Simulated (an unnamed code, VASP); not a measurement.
# NaAg3Cl4 at 2 levels of theory: results, times and hardware

The system is an interface cell of composition NaAg3Cl4. A run at the HSE06 level (8 atoms, 4×4×1 k mesh) finished in 15 s in the unnamed code, on 7 threads of an Arm Neoverse V2.

Cell: 8 atoms, edges of 3.852, 3.852 and 11.001 Å, angles of 90°. Single point with forces, populations and analysis of states, computed with the unnamed code. Settings: plane waves to 420 eV with PAW; a 4×4×1 k mesh; no spin polarisation. HSE06 took 15 s on 7 threads of an Arm Neoverse V2. Result: gap 2.61 eV, largest force 0.171 eV/Å.

The cell is the same as above. Single point with forces and stress, run with VASP 6.6.1. Settings: plane waves to 400 eV with PAW (Ag, Cl, Na_pv); a 6×6×2 k mesh; no spin polarisation; PBEsol with 1 MPI rank on an Intel Xeon. Result: gap 0.91 eV.

The HSE06 run was launched with `dft run in.yaml --threads 7 --pin off --max-ram 13300MiB --runs-dir r --events-out ev --progress --plain`.

Each time is the wall time of a single run on a host shared with other jobs, which makes it rough. The times of the unnamed code are those of a development build of December 2026. Gaps lie between the cell's highest filled and lowest empty level on the k mesh. The results hold for the settings shown, and need not be converged.
